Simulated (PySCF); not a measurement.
# C7H10O at 3 levels of theory: results, times and hardware

C7H10O (SMILES C=CC12CCCC1O2) has 18 atoms, and is taken here as neutral and with spin multiplicity 1. An NMR calculation at the PBE0/pcSseg-1 level (186 basis functions) finished in 27 s in PySCF, on 1 thread of an Intel Xeon Platinum 8488C (Sapphire Rapids). Every run below took under a minute.

Neighbour distances: C–O 1.40 to 1.41 Å, C–C 1.32 to 1.54 Å, C–H 1.08 to 1.09 Å. NMR calculations, run with PySCF 2.14.0 (with in-house routines). Settings: density fitting. Hardware for each run: 1 thread of an Intel Xeon Platinum 8488C (Sapphire Rapids).
- BP86 (pcSseg-0, 92 functions): 14 s; mean C shielding 120.0 ppm, mean H shielding 30.09 ppm, HOMO–LUMO gap 5.01 eV
- BHandHLYP (pcSseg-1, 186 functions): 24 s; mean C shielding 119.0 ppm, mean H shielding 28.92 ppm, HOMO–LUMO gap 9.34 eV
- PBE0 (pcSseg-1, 186 functions; also field gradients): 27 s; mean C shielding 118.6 ppm, mean H shielding 28.68 ppm, HOMO–LUMO gap 7.16 eV

No ratio to BP86/pcSseg-0 is drawn for BHandHLYP/pcSseg-1 or PBE0/pcSseg-1, since the runs differ in settings.

Each time is the wall time of a single run on a shared host, where other jobs can slow it. Results belong to these settings; their convergence is not shown here.
